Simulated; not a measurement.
# How long does PBE0 take for C6H9ClO?

C6H9ClO (SMILES O=C1CCCC1CCl) has 17 atoms, and is taken here as neutral and with spin multiplicity 3, which need not be its ground state. A run at the PBE0/def2-SVPD level (242 basis functions) finished in 25 s, on 2 threads of an Arm Neoverse V2. Every run below took under a minute.

Neighbour distances: C–Cl 1.81 Å, C–O 1.22 Å, C–C 1.52 to 1.54 Å, C–H 1.11 to 1.12 Å. Single point, run with an electronic-structure code. Settings: def2-SVPD (242 functions); unrestricted. PBE0 took 25 s on 2 threads of an Arm Neoverse V2. Result: energy −768.50327 hartree.

Another geometry was used too. Neighbour distances: C–Cl 1.79 Å, C–O 1.20 Å, C–C 1.51 to 1.53 Å, C–H 1.09 to 1.10 Å. Single point, computed with an electronic-structure code. Settings: def2-SVP (161 functions); unrestricted; no search from other starts. r²SCAN-D4 took 11 s on 2 threads of an Arm Neoverse V2. Result: energy −768.77764 hartree.

The PBE0/def2-SVPD run was launched with `dft run input.yaml --threads 2 --pin off --max-ram 5220MiB --events-out events.jsonl --progress --plain --runs-dir runs`.

Times are wall-clock times, each measured once on a host shared with other jobs, which makes it rough. The times of the program are those of a development build of December 2026. Unless noted, its times include a search for a lower state from other starts. Results belong to these settings; their convergence is not shown here.
